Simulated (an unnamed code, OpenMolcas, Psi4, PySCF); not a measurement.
# Timings for AlNH3OF: PBE, CCSD(T) and more

AlNH3OF (SMILES [NH2][Al]([OH])[F]) has 7 atoms, and is taken here as neutral and with spin multiplicity 1. A run at the CCSD(T)/cc-pVDZ level (75 basis functions) needed 11 s in the unnamed code, on 1 thread of an Arm Neoverse V1.

Neighbour distances include: Al–F 1.64 Å, Al–O 1.69 Å, Al–N 1.76 Å, O–H 0.95 Å. Single points, run with the unnamed code. Settings: cc-pVDZ (75 functions). Each one ran with 1 thread of an Arm Neoverse V1.

| Method | Energy (hartree) | Correlation energy (hartree) | HOMO–LUMO gap (eV) | Wall time | Notes |
| --- | --- | --- | --- | --- | --- |
| SVWN5 | −471.52624 | – | 4.95 | 3.3 s |  |
| revPBE | −474.07496 | – | 5.01 | 5.1 s |  |
| r²SCAN | −474.08325 | – | 5.85 | 8.4 s |  |
| HF | −472.58994 | – | 14.18 | 2.0 s |  |
| B3LYP | −474.23500 | – | 6.77 | 6.3 s |  |
| HSE06 | −473.84387 | – | 6.60 | 6.3 s |  |
| PBE0 | −473.85981 | – | 7.38 | 5.7 s |  |
| PBE-QIDH | −473.69180 | – | – | 7.8 s | 8 frozen orbitals |
| MP2 | −473.19878 | −0.60883 | – | 2.2 s | 8 frozen orbitals |
| RPA@PBE | −473.46712 | −0.91197 | – | 9.0 s | 8 frozen orbitals |
| CCSD(T) | −473.22845 | −0.63851 | – | 11 s | 8 frozen orbitals |

At the same numerical settings on the same kind of machine, PBE0 took about 1.7 times as long as SVWN5, PBE-QIDH about 2.4 times and MP2 about 0.67 times. A ratio under one can come from fewer iterations or a quieter host. No ratio to SVWN5 is drawn for r²SCAN, RPA@PBE or CCSD(T), because of different settings or searches for a lower state. MP2 gives 95 % of the correlation energy of CCSD(T).

The geometry is the same as above. Single points, run with Psi4 1.11. Settings: cc-pVDZ (75 functions).

| Method | Energy (hartree) | Correlation energy (hartree) | HOMO–LUMO gap (eV) | Dipole (D) | Hardware | Notes |
| --- | --- | --- | --- | --- | --- | --- |
| PBE | −473.82785 | – | 4.96 | 3.47 | 1 thread, AMD EPYC 7R43 (Zen 3) | also forces |
| r²SCAN | −474.08322 | – | 5.85 | 3.56 | 1 thread, AMD EPYC 7R43 (Zen 3) | also forces |
| HF | −472.58994 | – | 14.18 | 3.83 | 1 thread, Intel Xeon Platinum 8488C (Sapphire Rapids) |  |
| B3LYP | −474.23500 | – | 6.76 | 3.56 | 1 thread, AMD EPYC 7R43 (Zen 3) | also forces |
| DSD-PBEP86 | −473.53963 | – | – | – | 1 thread, AMD EPYC 7R43 (Zen 3) | 8 frozen orbitals; density fitting for correlation |
| MP2 | −473.19878 | −0.60883 | – | – | 1 thread, Intel Xeon Platinum 8488C (Sapphire Rapids) | 8 frozen orbitals |
| MP3 | −473.20650 | −0.61655 | – | – | 1 thread, AMD EPYC 7R43 (Zen 3) | 8 frozen orbitals |
| CCSD | −473.21666 | −0.62672 | – | – | 1 thread, Intel Xeon Platinum 8488C (Sapphire Rapids) | 8 frozen orbitals |

MP2 gives 97 % of the correlation energy of CCSD.

The geometry is the same as above. Single points, run with OpenMolcas 26.06. Settings: cc-pVDZ (75 functions). Each run used 1 thread of an Intel Xeon Platinum 8259CL (Cascade Lake).

| Method | Energy (hartree) | Correlation energy (hartree) | HOMO–LUMO gap (eV) | Dipole (D) | Notes |
| --- | --- | --- | --- | --- | --- |
| PBE | −473.82785 | – | 4.96 | 3.47 | also forces |
| r²SCAN | −474.08326 | – | 5.85 | 3.56 | also forces |
| HF | −472.58994 | – | 14.18 | 3.83 | also forces |
| PBE0 | −473.85981 | – | 7.38 | 3.60 | also forces |
| B2PLYP | −473.90955 | – | – | – | 8 frozen orbitals |
| MP2 | −473.19878 | −0.60883 | – | – | 8 frozen orbitals |
| CCSD(T) | −473.22845 | −0.63851 | – | – | 8 frozen orbitals |

MP2 gives 95 % of the correlation energy of CCSD(T).

The geometry is the same as above. Single points, run with PySCF 2.14.0.

| Method | Basis | Energy (hartree) | Correlation energy (hartree) | HOMO–LUMO gap (eV) | Dipole (D) | Hardware | Notes |
| --- | --- | --- | --- | --- | --- | --- | --- |
| BP86 | 6-31G (46 functions) | −474.12349 | – | 4.93 | 4.20 | 1 thread, Intel Xeon at 2.7 GHz | also forces |
| TPSS | def2-SVPD (114 functions) | −474.02734 | – | 5.09 | 3.31 | 1 thread, Intel Xeon at 2.7 GHz | also forces |
| HF | def2-SVP (75 functions) | −472.33005 | – | 13.84 | 3.77 | 1 thread, Intel Xeon at 2.7 GHz | also forces |
| PBE0 | def2-SVP (75 functions) | −473.60608 | – | 7.33 | 3.58 | 1 thread, Intel Xeon at 2.7 GHz | also forces |
| CCSD(T) | 6-31G** (75 functions) | −473.18857 | −0.61192 | – | – | 1 thread, Arm Neoverse V2 | 8 frozen orbitals |

The CCSD(T)/cc-pVDZ (unnamed code) run was launched with `dft run run.yaml --threads 1 --pin off --max-ram 3480MiB --events-out events.jsonl --progress --plain --runs-dir runs`.

Times are wall-clock times, each measured once on a shared host, where other jobs can slow it. The unnamed code was a development build of December 2026, and later builds may differ in speed. Unless noted, its times include a search for a lower state from other starts. The results hold for the settings shown, and need not be converged.
